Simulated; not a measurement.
How long does RPA@PBE take for Pb5Se10?

Pb5Se10 has 15 atoms, and is taken here as neutral and with spin multiplicity 1. A run at the RPA@PBE/def2-SVP level (450 basis functions) finished in 13 s, on one NVIDIA H100 GPU and 2 threads of an AMD EPYC 7R13 (Zen 3), building on an earlier run. Every run below took under a minute.

Neighbour distances: Pb–Se 2.68 to 3.24 Å, Se–Se 2.38 to 3.00 Å. Single points, computed with an electronic-structure code. Settings: def2-SVP (450 functions); no search from other starts; core potential; started from an earlier run. Each one ran with one NVIDIA H100 GPU and 2 threads of an AMD EPYC 7R13 (Zen 3).

Method     Energy (hartree)  Correlation energy (hartree)  HOMO–LUMO gap (eV)  Dipole (D)  Wall time  Notes
PBE-D4     −24974.25222      –                             1.16                4.93        6.0 s      density fitting; also forces
r²SCAN-D4  −24978.01524      –                             1.33                –           5.5 s      density fitting
PBE0-D4    −24974.80196      –                             2.57                –           6.0 s      density fitting
MP2        −24957.97243      −2.91454                      –                   –           12 s       110 frozen orbitals
RPA@PBE    −24958.95263      −4.15990                      –                   –           13 s       110 frozen orbitals

No ratio to PBE-D4 is drawn for the higher levels, since the runs differ in settings.

The RPA@PBE run was launched with:
    dft run in.yaml --threads 2 --pin off --events-out ev --progress --plain --max-ram 22528MiB --backend cuda --devices 0, --max-vram 18GiB

Times are wall-clock times, each measured once on a shared host, where other jobs can slow it. Other jobs may have used the GPU too. The program was a development build of December 2026, and later builds may differ in speed. The results hold for the settings shown, and need not be converged.
